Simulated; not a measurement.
# The cost of calculations on Si2NF

Si2NF (SMILES F[Si]=[N+]=[Si]) has 4 atoms, and is taken here with a charge of +1 and with spin multiplicity 2. A run at the MP2/def2-TZVPP level (146 basis functions) needed 28 s, on 1 thread of an AMD EPYC (Zen 3). Every run below took under a minute.

Neighbour distances: Si–F 1.59 Å, Si–N 1.62 to 1.64 Å. Single points, run with an electronic-structure code. Settings: unrestricted. Each run used 1 thread of an AMD EPYC (Zen 3).

| Method | Basis | Energy (hartree) | Correlation energy (hartree) | Wall time | Notes |
| --- | --- | --- | --- | --- | --- |
| PBE0 | def2-TZVPD (163 functions) | −732.99708 | – | 26 s | also forces |
| MP2 | def2-TZVPP (146 functions) | −732.21606 | −0.59617 | 28 s | 12 frozen orbitals |
| CCSD(T) | def2-SVP (64 functions) | −731.71272 | −0.50273 | 22 s | 12 frozen orbitals |

No ratio to PBE0/def2-TZVPD is drawn for MP2/def2-TZVPP or CCSD(T)/def2-SVP, since the runs differ in settings.

Another geometry was used too. Neighbour distances: Si–F 1.58 Å, Si–N 1.64 to 1.65 Å. Single point, computed with an electronic-structure code. Settings: def2-SVP (64 functions); unrestricted; no search from other starts. r²SCAN-D4 took 7.2 s on 1 thread of an AMD EPYC (Zen 3). Result: energy −732.87495 hartree.

The MP2/def2-TZVPP run was launched with `dft run input.yaml --threads 1 --pin off --max-ram 2610MiB --events-out events.jsonl --progress --plain --runs-dir runs`.

Times are wall-clock times, each measured once on a host shared with other jobs, which makes it rough. The times of the program are those of a development build of December 2026. Unless noted, its times include a search for a lower state from other starts. Results belong to these settings; their convergence is not shown here.
